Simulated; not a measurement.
Timings for CH8BNSi2: PBE, CCSD(T) and more

CH8BNSi2 has 13 atoms, and is taken here as neutral and with spin multiplicity 1. A run at the CCSD(T)/def2-TZVPP level (289 basis functions) finished in 3.6 min, on 4 threads of an Arm Neoverse V1. Every run below took under five minutes.

Neighbour distances include: Si–N 1.74 Å, Si–C 1.86 to 1.87 Å, B–Si 2.28 Å, B–N 1.41 Å. Single points, run with an electronic-structure code. Hardware for each run: 4 threads of an Arm Neoverse V1.

Method     Basis                       Energy (hartree)  Correlation energy (hartree)  HOMO–LUMO gap (eV)  Dipole (D)  Wall time  Notes
PBE-D4     def2-TZVPP (289 functions)  −701.15711        –                             5.56                1.61        3.5 s      also forces
r²SCAN-D4  def2-TZVPP (289 functions)  −701.49915        –                             6.16                1.60        7.0 s      also forces
B3LYP-D4   def2-TZVPP (289 functions)  −701.69493        –                             7.33                1.57        6.5 s      also forces
PBE0-D4    def2-TZVPP (289 functions)  −701.23718        –                             7.74                –           4.2 s
ωB97X-V    def2-TZVPP (289 functions)  −701.50206        –                             12.11               –           11 s
B2PLYP     def2-TZVPP (289 functions)  −701.27115        –                             –                   –           7.5 s      13 frozen orbitals
MP2        def2-QZVPP (551 functions)  −700.44976        −0.77407                      –                   –           34 s       13 frozen orbitals
CCSD(T)    def2-TZVPP (289 functions)  −700.46420        −0.81253                      –                   –           3.6 min    13 frozen orbitals

At the same numerical settings on the same kind of machine, r²SCAN-D4/def2-TZVPP took about 2.0 times as long as PBE-D4/def2-TZVPP, and B3LYP-D4/def2-TZVPP about 1.9 times. No ratio to PBE-D4/def2-TZVPP is drawn for the other higher levels, since the runs differ in settings.

The CCSD(T)/def2-TZVPP run was launched with:
    dft run in.yaml --threads 4 --pin off --events-out ev --progress --plain --max-ram 10444MiB

Times are wall-clock times, each measured once on a host shared with other jobs, which makes it rough. The times of the program are those of a development build of December 2026. Unless noted, its times include a search for a lower state from other starts. The results hold for the settings shown, and need not be converged.
